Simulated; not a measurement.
# How long does HSE06 take for Ba8MgHf8O24?

The system is a supercell of composition Ba8MgHf8O24 with a charge of +2 per cell. A run at the HSE06 level (41 atoms, 1×1×1 shifted k mesh) took 2.9 min, on 7 threads of an Arm Neoverse V2. Every run below took under five minutes.

Cell: 41 atoms, edges of 8.315 Å, angles of 90°, 14.02 Å³ per atom. Single point with forces, populations and analysis of states, computed with an electronic-structure code. Settings: plane waves to 420 eV with PAW; a 1×1×1 shifted k mesh; no spin polarisation; symmetry off. HSE06 took 2.9 min on 7 threads of an Arm Neoverse V2. Result: gap 5.93 eV, largest force 0.190 eV/Å.

Starting cell: 41 atoms, edges of 8.315 Å, angles of 90°, 14.02 Å³ per atom. Its atoms' positions may differ from those above. Relaxation of the atoms, computed with an electronic-structure code. Further output: populations. Settings: plane waves to 420 eV with PAW; a 1×1×1 shifted k mesh; no spin polarisation; symmetry off. PBEsol took 40 s on 7 threads of an Arm Neoverse V2. Result: gap 4.28 eV.

The HSE06 run was launched with `dft run in.yaml --threads 7 --pin off --max-ram 13300MiB --runs-dir r --events-out ev --progress --plain`.

Times are wall-clock times, each measured once on a shared host, where other jobs can slow it. The program was a development build of December 2026, and later builds may differ in speed. Gaps lie between the cell's highest filled and lowest empty level on the k mesh. The 1×1×1 mesh is coarse, and a denser one would cost more. Results belong to these settings; their convergence is not shown here.
